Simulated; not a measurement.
What PBE and CCSD(T) cost for AlBCl

AlBCl has 3 atoms, and is taken here as neutral and with spin multiplicity 4, which need not be its ground state. A run at the CCSD(T)/def2-QZVPP level (197 basis functions) took 35 s, on 4 threads of an Arm Neoverse V2. Every run below took under a minute.

Neighbour distances: Al–Cl 2.11 Å, Al–B 2.15 Å. Single points, run with an electronic-structure code.

Method         Basis                       Energy (hartree)  Correlation energy (hartree)  Wall time  Hardware                                             Notes
LDA            cc-pVDZ (50 functions)      −724.51130        –                             2.1 s      1 thread, Intel Xeon Platinum 8259CL (Cascade Lake)  unrestricted
PBE            cc-pVDZ (50 functions)      −726.98208        –                             3.7 s      1 thread, Intel Xeon Platinum 8259CL (Cascade Lake)  unrestricted
r²SCAN         cc-pVDZ (50 functions)      −727.28295        –                             8.0 s      1 thread, Intel Xeon Platinum 8259CL (Cascade Lake)  unrestricted
HF             cc-pVDZ (50 functions)      −726.02587        –                             7.5 s      1 thread, Intel Xeon Platinum 8259CL (Cascade Lake)  unrestricted
B3LYP          cc-pVDZ (50 functions)      −727.37956        –                             2.6 s      1 thread, Intel Xeon Platinum 8259CL (Cascade Lake)  unrestricted
PBE0           cc-pVDZ (50 functions)      −727.04852        –                             2.8 s      1 thread, Intel Xeon Platinum 8259CL (Cascade Lake)  unrestricted
ωB97M-V        cc-pVDZ (50 functions)      −727.29173        –                             13 s       1 thread, Intel Xeon Platinum 8259CL (Cascade Lake)  unrestricted
B2PLYP         cc-pVDZ (50 functions)      −727.04961        –                             4.2 s      1 thread, Intel Xeon Platinum 8259CL (Cascade Lake)  11 frozen orbitals; unrestricted
MP2            def2-SVP (50 functions)     −725.97610        −0.20104                      0.42 s     1 thread, Intel Xeon Platinum 8259CL (Cascade Lake)  11 frozen orbitals; unrestricted; no search from other starts
RPA@PBE        cc-pVDZ (50 functions)      −726.39590        −0.40294                      7.0 s      1 thread, Intel Xeon Platinum 8259CL (Cascade Lake)  11 frozen orbitals; unrestricted
MRCISD+Q(5,5)  6-31G (35 functions)        −726.04910        –                             7.0 s      1 thread, Intel Xeon Platinum 8259CL (Cascade Lake)  frozen core; restricted open-shell
CCSD(T)        cc-pVDZ (50 functions)      −726.27192        −0.24606                      9.0 s      1 thread, Intel Xeon Platinum 8259CL (Cascade Lake)  11 frozen orbitals; unrestricted
CCSD(T)        def2-TZVPP (115 functions)  −726.37294        −0.32757                      13 s       1 × NVIDIA H100 + 2 threads, AMD EPYC 7R13 (Zen 3)   11 frozen orbitals; unrestricted
CCSD(T)        def2-QZVPP (197 functions)  −726.42034        −0.35464                      35 s       4 threads, Arm Neoverse V2                           11 frozen orbitals; unrestricted
CCSDT          STO-3G (23 functions)       −717.87788        −0.04958                      2.7 s      1 thread, Intel Xeon Platinum 8259CL (Cascade Lake)  11 frozen orbitals; unrestricted
CCSDT(Q)       cc-pVDZ (50 functions)      −726.27440        −0.24853                      56 s       1 thread, Intel Xeon Platinum 8259CL (Cascade Lake)  11 frozen orbitals; unrestricted

No ratio to PBE/cc-pVDZ is drawn for the higher levels, because of different hardware or settings or searches for a lower state. CCSDT(Q)/cc-pVDZ lies 2.48 millihartree below CCSD(T)/cc-pVDZ. The T1 diagnostic reaches 0.050, so coupled cluster is less dependable here than usual. A busy host probably lengthened the run of HF/cc-pVDZ.

The CCSD(T)/def2-QZVPP run was launched with:
    dft run in.yaml --threads 4 --pin off --events-out ev --progress --plain --max-ram 9574MiB

Each time is the wall time of a single run on a host shared with other jobs, which makes it rough. Other jobs may have used the GPU too. The times of the program are those of a development build of December 2026. Unless noted, its times include a search for a lower state from other starts. Results belong to these settings; their convergence is not shown here.
